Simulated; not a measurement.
# Os4: results and run times by method

Os4 has 4 atoms, and is taken here with a charge of −1 and with spin multiplicity 2. A run at the RPA@PBE/def2-TZVPD level (172 basis functions) needed 14 s, on 4 threads of an Arm Neoverse V2, building on an earlier run. Every run below took under five minutes.

Neighbour distances: Os–Os 2.29 to 2.87 Å. Single points, computed with an electronic-structure code. Settings: unrestricted; core potential. Hardware for each run: 4 threads of an Arm Neoverse V2.

| Method | Basis | Energy (hartree) | Correlation energy (hartree) | Wall time | Notes |
| --- | --- | --- | --- | --- | --- |
| PBE-D4 | def2-TZVPD (172 functions) | −362.96937 | – | 9.0 s | no search from other starts; started from an earlier run |
| revPBE-D4 | def2-TZVPD (172 functions) | −363.10973 | – | 8.5 s | no search from other starts; started from an earlier run |
| B97M-V | def2-TZVPD (172 functions) | −362.62518 | – | 41 s | no search from other starts; started from an earlier run |
| r²SCAN-D4 | def2-TZVPD (172 functions) | −362.91080 | – | 20 s | no search from other starts; started from an earlier run; also forces |
| HSE06-D3(BJ) | def2-SVPD (140 functions) | −362.60028 | – | 2.7 min | also forces |
| PBE0-D4 | def2-TZVPD (172 functions) | −362.64014 | – | 27 s | no search from other starts; started from an earlier run |
| PBE-QIDH | def2-TZVPD (172 functions) | −361.98109 | – | 89 s | no frozen orbitals; no search from other starts; started from an earlier run |
| MP2 | def2-TZVPD (172 functions) | −360.97417 | −1.70516 | 24 s | no frozen orbitals; no search from other starts; started from an earlier run |
| RPA@PBE | def2-TZVPD (172 functions) | −361.49553 | −2.56585 | 14 s | no frozen orbitals; no search from other starts; started from an earlier run |

No ratio to PBE-D4/def2-TZVPD is drawn for the higher levels, because of different settings or a start from an earlier run. The highest filled level lies above zero in at least one run, where the extra charge is then held only by the finite basis. ⟨S²⟩ of the unrestricted determinant reaches 7.32, against 0.75 for a pure spin state.

The RPA@PBE/def2-TZVPD run was launched with `dft run in.yaml --threads 4 --pin off --events-out ev --progress --plain --max-ram 3916MiB`.

Times are wall-clock times, each measured once on a shared host, where other jobs can slow it. The times of the program are those of a development build of December 2026. Unless noted, its times include a search for a lower state from other starts. The results hold for the settings shown, and need not be converged.
